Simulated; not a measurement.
# How long does CCSD(T) take for WH3O4F?

WH3O4F (SMILES [O]=[W]([OH])([OH])([OH])[F]) has 9 atoms, and is taken here as neutral and with spin multiplicity 1. A run at the CCSD(T)/def2-TZVPP level (253 basis functions) needed 5.3 min, on 4 threads of an Intel Xeon Platinum 8488C (Sapphire Rapids).

Neighbour distances: W–F 1.92 Å, W–O 1.69 to 1.89 Å, O–H 0.96 Å. Single points, run with an electronic-structure code. Settings: core potential. Each run used 4 threads of an Intel Xeon Platinum 8488C (Sapphire Rapids).

| Method | Basis | Energy (hartree) | Correlation energy (hartree) | HOMO–LUMO gap (eV) | Dipole (D) | Wall time | Notes |
| --- | --- | --- | --- | --- | --- | --- | --- |
| BLYP-D4 | def2-TZVPP (253 functions) | −470.04824 | – | 4.35 | – | 2.1 s |  |
| revPBE-D4 | def2-TZVPP (253 functions) | −470.04387 | – | 4.37 | – | 1.8 s |  |
| B97M-V | def2-TZVPP (253 functions) | −469.94935 | – | 4.95 | – | 6.0 s |  |
| r²SCAN-D4 | def2-TZVPP (253 functions) | −469.94409 | – | 4.82 | 1.25 | 3.5 s | also forces |
| BHLYP-D4 | def2-TZVPP (253 functions) | −469.73593 | – | 9.37 | – | 2.6 s |  |
| HSE06-D4 | def2-TZVPP (253 functions) | −469.62971 | – | 6.04 | – | 3.0 s |  |
| PBE0-D4 | def2-TZVPP (253 functions) | −469.64763 | – | 6.83 | – | 2.6 s |  |
| B2PLYP | def2-TZVPP (253 functions) | −469.72169 | – | – | – | 5.5 s | 5 frozen orbitals |
| MP2 | def2-SVPD (174 functions) | −468.29293 | −1.40359 | – | – | 1.4 s | 5 frozen orbitals; no search from other starts |
| RPA@PBE | def2-TZVPP (253 functions) | −469.79161 | −2.49881 | – | – | 7.5 s | 5 frozen orbitals |
| CCSD(T) | def2-TZVPP (253 functions) | −469.16079 | −1.75399 | – | – | 5.3 min | 5 frozen orbitals |

With matching settings and hardware, B2PLYP/def2-TZVPP took about 2.7 times as long as BLYP-D4/def2-TZVPP, RPA@PBE/def2-TZVPP about 3.7 times and CCSD(T)/def2-TZVPP about 160 times. No ratio to BLYP-D4/def2-TZVPP is drawn for r²SCAN-D4/def2-TZVPP or MP2/def2-SVPD, since the runs differ in settings.

The CCSD(T)/def2-TZVPP run was launched with `dft run in.yaml --threads 4 --pin off --events-out ev --progress --plain --max-ram 11315MiB`.

Times are wall-clock times, each measured once on a host shared with other jobs, which makes it rough. The times of the program are those of a development build of December 2026. Unless noted, its times include a search for a lower state from other starts. The results hold for the settings shown, and need not be converged.
